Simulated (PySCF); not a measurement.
# Timings for C5H13PSSi: PBE and PBE0

C5H13PSSi (SMILES CP(=S)(C[SiH3])C1CC1) has 21 atoms, and is taken here as neutral and with spin multiplicity 1. An NMR calculation at the PBE0/pcSseg-1 level (222 basis functions) finished in 40 s in PySCF, on 1 thread of an Arm Neoverse V1. Every run below took under five minutes.

Neighbour distances include: P–S 1.96 Å, C–P 1.81 to 1.82 Å, Si–C 1.90 Å, C–C 1.49 to 1.50 Å. NMR calculations, run with PySCF 2.14.0 (with in-house routines). Settings: pcSseg-1 (222 functions); density fitting. Each one ran with 1 thread of an Arm Neoverse V1.

| Method | Mean C shielding (ppm) | Mean H shielding (ppm) | HOMO–LUMO gap (eV) | Wall time | Notes |
| --- | --- | --- | --- | --- | --- |
| PBE | 167.1 | 29.42 | 5.08 | 59 s |  |
| PBE0 | 173.4 | 29.43 | 7.53 | 40 s | continuum solvent, tetrahydrofuran |

No cost ratio is given, since the runs differ in settings.

Times are wall-clock times, each measured once on a host shared with other jobs, which makes it rough. Results belong to these settings; their convergence is not shown here.
